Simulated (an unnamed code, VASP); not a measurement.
# The cost of calculations on Al32N31F

The system is a supercell of composition Al32N31F. A run at the HSE06 level (64 atoms, 1×1×1 shifted k mesh) finished in 96 s in the unnamed code, on 7 threads of an Arm Neoverse V2.

Cell: 64 atoms, edges of 8.755 Å, angles of 90°, 10.49 Å³ per atom. Single points with forces, populations and analysis of states, computed with the unnamed code. Settings: a 1×1×1 shifted k mesh; no spin polarisation; symmetry off.

| Method | Basis | Gap (eV) | Largest force (eV/Å) | Wall time | Hardware |
| --- | --- | --- | --- | --- | --- |
| LDA | PAW, 420 eV | 1.53 | 0.141 | 4.1 s | 1 × NVIDIA H100 + 2 threads, AMD EPYC 7R13 (Zen 3) |
| PBE | PAW, 420 eV | 1.60 | 0.119 | 3.3 s | 1 × NVIDIA H100 + 2 threads, AMD EPYC 7R13 (Zen 3) |
| r²SCAN | PAW, 500 eV | 1.94 | 0.233 | 5.2 s | 1 × NVIDIA H100 + 2 threads, AMD EPYC 7R13 (Zen 3) |
| HSE06 | PAW, 420 eV | 2.38 | 0.213 | 96 s | 7 threads, Arm Neoverse V2 |
| PBE0 | PAW, 420 eV | 3.12 | 0.223 | 16 s | 1 × NVIDIA H100 + 2 threads, AMD EPYC 7R13 (Zen 3) |

No ratio to PBE is drawn for r²SCAN, HSE06 or PBE0, because of different hardware or settings or a GPU on a shared host. The gap is 0.78 eV wider with HSE06 than with PBE.

The cell is the same as above. Single points with forces and stress, run with VASP 6.6.1. Settings: a 1×1×1 shifted k mesh; no spin polarisation; symmetry off. Each one ran with 1 MPI rank on an Intel Xeon.

| Method | Basis | Gap (eV) | Pressure (GPa) | Largest force (eV/Å) | Notes |
| --- | --- | --- | --- | --- | --- |
| PBEsol | PAW (Al, F, N), 520 eV | 1.52 | 2.0 | 0.027 |  |
| r²SCAN | PAW (Al, F, N), 580 eV | 1.93 | 0.7 | 0.240 |  |
| PBE0 | PAW (Al, F, N), 520 eV | 3.24 | 0.1 | 0.192 | PRECFOCK = Fast |

The gap is 1.72 eV wider with PBE0 than with PBEsol.

The HSE06 run was launched with `dft run in.yaml --threads 7 --pin off --max-ram 13300MiB --runs-dir r --events-out ev --progress --plain`.

Each time is the wall time of a single run on a host shared with other jobs, which makes it rough. Other jobs may have used the GPU too. The times of the unnamed code are those of a development build of December 2026. Gaps lie between the cell's highest filled and lowest empty level on the k mesh. The 1×1×1 mesh is coarse, and a denser one would cost more. The results hold for the settings shown, and need not be converged.
